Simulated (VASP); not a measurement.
# Be2ZnTe5: results and run times by method

The system is a crystal of composition Be2ZnTe5. A run at the r²SCAN level (8 atoms, 12×12×2 k mesh) finished in 22 min in VASP, with 1 MPI rank on an Intel Xeon.

Cell: 8 atoms, space group P3m1, edges of 4.084, 4.084 and 15.009 Å, angles of 90°, 90° and 120°, 27.10 Å³ per atom. Single points with forces and stress, run with VASP 6.6.1. Settings: a 12×12×2 k mesh; no spin polarisation.
- PBE (plane waves to 520 eV with PAW (Be, Te, Zn); also fields on a grid): 12 min with 1 MPI rank on an Intel Xeon Platinum 8259CL (Cascade Lake); no gap, pressure 0.1 GPa, largest force 0.013 eV/Å
- r²SCAN (plane waves to 660 eV with PAW (Be, Te, Zn)): 22 min with 1 MPI rank on an Intel Xeon; no gap, pressure −0.5 GPa, largest force 0.222 eV/Å

No cost ratio is given, since the runs differ in hardware and settings. The time of r²SCAN includes a first step with PBE, which took 4.8 min.

Each step of the r²SCAN run was launched with `mpirun -np 1 vasp_std > vasp.out`.

Times are wall-clock times, each measured once on a host shared with other jobs, which makes it rough. Results belong to these settings; their convergence is not shown here.
